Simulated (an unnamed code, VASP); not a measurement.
# The cost of calculations on CsTl2H3

The system is a crystal of composition CsTl2H3. A relaxation of cell and atoms at the r²SCAN+rVV10 level (6 atoms, 6×6×4 k mesh) took 69 s in the unnamed code, on 2 threads of an AMD EPYC 7R13 (Zen 3).

Starting cell: 6 atoms, space group P3m1, edges of 4.773, 4.773 and 7.025 Å, angles of 90°, 90° and 120°, 23.10 Å³ per atom. Relaxation of cell and atoms, computed with the unnamed code. Further output: fields on a grid. Settings: plane waves to 500 eV with PAW; a 6×6×4 k mesh; no spin polarisation. r²SCAN+rVV10 took 69 s on 2 threads of an AMD EPYC 7R13 (Zen 3). Result: relaxed volume 23.48 Å³/atom, gap 0.38 eV.

The cell is the same as at the start above. Single point with forces and stress, run with VASP 6.6.1. Settings: plane waves to 500 eV with PAW (Cs_sv, H, Tl_d); a 6×6×2 k mesh; no spin polarisation; PBEsol. Result: no gap, pressure 0.0 GPa, largest force 0.006 eV/Å.

The r²SCAN+rVV10 run was launched with `dft run input.yaml --threads 2 --pin off --max-ram 20275MiB --backend cpu --events-out ev --progress --plain --runs-dir out`.

Each time is the wall time of a single run on a host shared with other jobs, which makes it rough. The unnamed code was a development build of December 2026, and later builds may differ in speed. Gaps are read on the k mesh, which can miss the band edges. Results belong to these settings; their convergence is not shown here.
